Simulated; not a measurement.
# What HF and r²SCAN cost for CH7InMgSi

CH7InMgSi has 11 atoms, and is taken here as neutral and with spin multiplicity 1. A run at the r²SCAN-D4/def2-SVP level (111 basis functions) finished in 2.8 s, on 2 threads of an Arm Neoverse V1. Every run below took under ten seconds.

Neighbour distances include: In–Si 3.04 Å, Mg–In 3.48 Å, Mg–Si 2.76 Å, Si–C 1.93 Å. No bond of normal length joins CH6InMgSi and H, which come within 2.06 Å. Single points, run with an electronic-structure code. Each one ran with 2 threads of an Arm Neoverse V1.
- r²SCAN-D4 (def2-SVP, 111 functions; no search from other starts; core potential): 2.8 s; energy −721.74202 hartree
- HF (STO-3G, 57 functions): 0.51 s; energy −6206.86400 hartree

No ratio is drawn from the two times, since the runs differ in settings.

The r²SCAN-D4/def2-SVP run was launched with `dft run input.yaml --threads 2 --pin off --max-ram 4350MiB --events-out events.jsonl --progress --plain --runs-dir runs`.

Times are wall-clock times, each measured once on a host shared with other jobs, which makes it rough. The times of the program are those of a development build of December 2026. Unless noted, its times include a search for a lower state from other starts. The results hold for the settings shown, and need not be converged.
